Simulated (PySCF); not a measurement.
The cost of calculations on CHLiP

CHLiP has 4 atoms, and is taken here with a charge of +1 and with spin multiplicity 1. A run at the PBE0-D3(BJ)/def2-TZVPP level (106 basis functions) needed 2.0 s in PySCF, on 1 thread of an Arm Neoverse N1. Every run below took under ten seconds.

Neighbour distances: C–P 1.53 Å, Li–P 2.55 Å, C–H 1.09 Å. Single points, computed with PySCF 2.14.0 (with in-house routines). Settings: density fitting. Each run used 1 thread of an Arm Neoverse N1.

Method        Basis                       Energy (hartree)  HOMO–LUMO gap (eV)  Wall time
PBE0-D3(BJ)   def2-TZVPP (106 functions)  −387.11838        6.25                2.0 s
ωB97X-D3(BJ)  def2-TZVP (88 functions)    −387.35120        10.55               1.9 s

No cost ratio is given, since the runs differ in settings.

Each time is the wall time of a single run on a shared host, where other jobs can slow it. The results hold for the settings shown, and need not be converged.
